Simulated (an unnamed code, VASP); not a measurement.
# The cost of calculations on ZrHgCl6

The system is a crystal of composition ZrHgCl6. A relaxation of cell and atoms at the r²SCAN+rVV10 level (8 atoms, 4×4×4 k mesh) needed 41 s in the unnamed code, on 4 threads of an Arm Neoverse V1.

Starting cell: 8 atoms, space group Fm-3m, edges of 7.189 Å, angles of 120°, 120° and 90°, 32.82 Å³ per atom. Relaxation of cell and atoms, run with the unnamed code. Settings: plane waves to 500 eV with PAW; a 4×4×4 k mesh; no spin polarisation. r²SCAN+rVV10 took 41 s on 4 threads of an Arm Neoverse V1. Result: relaxed volume 33.23 Å³/atom, gap 2.18 eV.

The cell is the same as at the start above. Single point with forces, stress and fields on a grid, computed with VASP 6.6.1. Settings: plane waves to 500 eV with PAW (Cl, Hg, Zr_sv); a 4×4×4 k mesh; no spin polarisation; PBEsol. Result: gap 1.74 eV, pressure 0.1 GPa, largest force 0.029 eV/Å.

A busy host probably lengthened the run of PBEsol.

The r²SCAN+rVV10 run was launched with `dft run input.yaml --threads 4 --pin off --max-ram 4608MiB --backend cpu --events-out ev --progress --plain --runs-dir out`.

Times are wall-clock times, each measured once on a host shared with other jobs, which makes it rough. The times of the unnamed code are those of a development build of December 2026. Gaps are read on the k mesh, which can miss the band edges. Results belong to these settings; their convergence is not shown here.
